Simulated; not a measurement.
# Timings for NaYF4: PBEsol and r²SCAN

The system is a crystal of composition NaYF4. A relaxation of cell and atoms at the r²SCAN+rVV10 level (6 atoms, 6×6×6 k mesh) needed 97 s, on 2 threads of an AMD EPYC 9R45 (Zen 5). Every run below took under five minutes.

Starting cell: 6 atoms, space group I-4, edges of 4.956 Å, angles of 106.1°, 106.1° and 116.4°, 15.44 Å³ per atom. Relaxation of cell and atoms, run with an electronic-structure code. Settings: plane waves to 500 eV with PAW; a 6×6×6 k mesh; no spin polarisation. r²SCAN+rVV10 took 97 s on 2 threads of an AMD EPYC 9R45 (Zen 5). Result: relaxed volume 12.18 Å³/atom, gap 6.45 eV.

Starting cell: 6 atoms, space group P1, edges of 4.935, 4.913 and 4.883 Å, angles of 105.7°, 107.1° and 115.6°, 15.09 Å³ per atom. Relaxation of cell and atoms, run with an electronic-structure code. Further output: fields on a grid. Settings: plane waves to 420 eV with PAW; a 4×4×4 k mesh; no spin polarisation. PBEsol took 67 s on 2 threads of an AMD EPYC 9R45 (Zen 5). Result: relaxed volume 13.79 Å³/atom, gap 6.79 eV.

The r²SCAN+rVV10 run was launched with `dft run input.yaml --threads 2 --pin off --max-ram 2211MiB --backend cpu --events-out ev --progress --plain --runs-dir out`.

Times are wall-clock times, each measured once on a host shared with other jobs, which makes it rough. The times of the program are those of a development build of December 2026. Gaps are read on the k mesh, which can miss the band edges. The results hold for the settings shown, and need not be converged.
